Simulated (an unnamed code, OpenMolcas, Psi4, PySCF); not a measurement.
Timings for C2H6AlCl: PBE, CCSD(T) and more

C2H6AlCl has 10 atoms, and is taken here with a charge of +1 and with spin multiplicity 2. A run at the CCSD(T)/cc-pVDZ level (94 basis functions) finished in 2.1 min in the unnamed code, on 1 thread of an Arm Neoverse V1.

Neighbour distances: Al–Cl 2.11 Å, Al–C 1.94 Å, C–H 1.09 to 1.10 Å. Single points, run with the unnamed code. Settings: cc-pVDZ (94 functions); unrestricted. Each run used 1 thread of an Arm Neoverse V1.

Method   Energy (hartree)  Correlation energy (hartree)  Wall time  Notes
PBE      −781.74047        –                             17 s
SVWN5    −778.86860        –                             10 s
r²SCAN   −782.07722        –                             51 s
HF       −780.39085        –                             12 s
HSE06    −781.79472        –                             25 s
PBE0     −781.81280        –                             25 s
ωB97M-V  −782.07550        –                             3.4 min
B2PLYP   −781.80929        –                             35 s       12 frozen orbitals
MP2      −780.85708        −0.46623                      17 s       12 frozen orbitals
RPA@PBE  −781.18695        −0.83910                      31 s       12 frozen orbitals
CCSD(T)  −780.93062        −0.53976                      2.1 min    12 frozen orbitals

No ratio to PBE is drawn for the higher levels, because of different settings or searches for a lower state. MP2 gives 86 % of the correlation energy of CCSD(T).

The geometry is the same as above. Single points, run with OpenMolcas 26.06. Settings: cc-pVDZ (94 functions). Hardware for each run: 1 thread of an Intel Xeon 6975P-C (Granite Rapids).

Method   Energy (hartree)  Notes
PBE      −781.74047        unrestricted
r²SCAN   −782.07723        unrestricted
HF       −780.39085        unrestricted
B3LYP    −782.21856        unrestricted
CCSD(T)  −780.93046        12 frozen orbitals; restricted open-shell

The geometry is the same as above. Single points, run with Psi4 1.11. Settings: cc-pVDZ (94 functions); unrestricted. Each one ran with 1 thread of an Intel Xeon 6975P-C (Granite Rapids).

Method      Energy (hartree)  Correlation energy (hartree)  Notes
M06-2X      −782.08697        –
DSD-PBEP86  −781.36349        –                             12 frozen orbitals; density fitting for correlation
MP3         −780.90494        −0.51408                      12 frozen orbitals

No ratio to M06-2X is drawn for DSD-PBEP86 or MP3, since the runs differ in settings.

The geometry is the same as above. Single points, run with PySCF 2.14.0. Settings: cc-pVDZ (94 functions); unrestricted. Hardware for each run: 1 thread of an Arm Neoverse V2.

Method   Energy (hartree)  Correlation energy (hartree)  Notes
PBE      −781.74048        –
r²SCAN   −782.07721        –
PBE0     −781.81280        –
CCSD(T)  −780.93062        −0.53976                      12 frozen orbitals

The CCSD(T) (unnamed code) run was launched with:
    dft run input.yaml --threads 1 --pin off --max-ram 3480MiB --events-out events.jsonl --progress --plain --runs-dir runs

Each time is the wall time of a single run on a host shared with other jobs, which makes it rough. The times of the unnamed code are those of a development build of December 2026. Unless noted, its times include a search for a lower state from other starts. The results hold for the settings shown, and need not be converged.
